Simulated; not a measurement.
How long does B3LYP take for C2H4ClF3?

C2H4ClF3 (SMILES FCCl.FCF) has 10 atoms, and is taken here as neutral and with spin multiplicity 1. A geometry optimisation at the B3LYP-D4/def2-TZVPP level (253 basis functions) needed 67 s, on 4 threads of an Intel Xeon Platinum 8488C (Sapphire Rapids). Every run below took under five minutes.

Neighbour distances at the start: C–Cl 1.81 Å, C–F 1.36 to 1.37 Å, C–H 1.11 Å. No bond of normal length joins CH2ClF and CH2F2, which come within 2.48 Å. Geometry optimisations, run with an electronic-structure code.

Method     Basis                       Energy (hartree)  Dipole (D)  Wall time  Hardware
PBE-D4     def2-SVP (108 functions)    −837.31875        2.31        15 s       4 threads, Intel Xeon Platinum 8375C (Ice Lake)
r²SCAN-D4  def2-TZVPP (253 functions)  −838.31280        2.66        42 s       4 threads, Intel Xeon Platinum 8488C (Sapphire Rapids)
HF         6-31G* (102 functions)      −835.83759        3.44        16 s       4 threads, Intel Xeon Platinum 8375C (Ice Lake)
B3LYP-D4   def2-TZVPP (253 functions)  −838.54274        2.70        67 s       4 threads, Intel Xeon Platinum 8488C (Sapphire Rapids)
PBE0-D4    def2-TZVPP (253 functions)  −837.98654        2.60        28 s       4 threads, Intel Xeon 6975P-C (Granite Rapids)

No ratio to PBE-D4/def2-SVP is drawn for r²SCAN-D4/def2-TZVPP, B3LYP-D4/def2-TZVPP or PBE0-D4/def2-TZVPP, since the runs differ in hardware and settings.

The B3LYP-D4/def2-TZVPP run was launched with:
    dft run input.yaml --threads 4 --pin off --max-ram 10240MiB --backend cpu --events-out ev --progress --plain --runs-dir out

Each time is the wall time of a single run on a host shared with other jobs, which makes it rough. The times of the program are those of a development build of December 2026. Unless noted, its times include a search for a lower state from other starts. The results hold for the settings shown, and need not be converged.
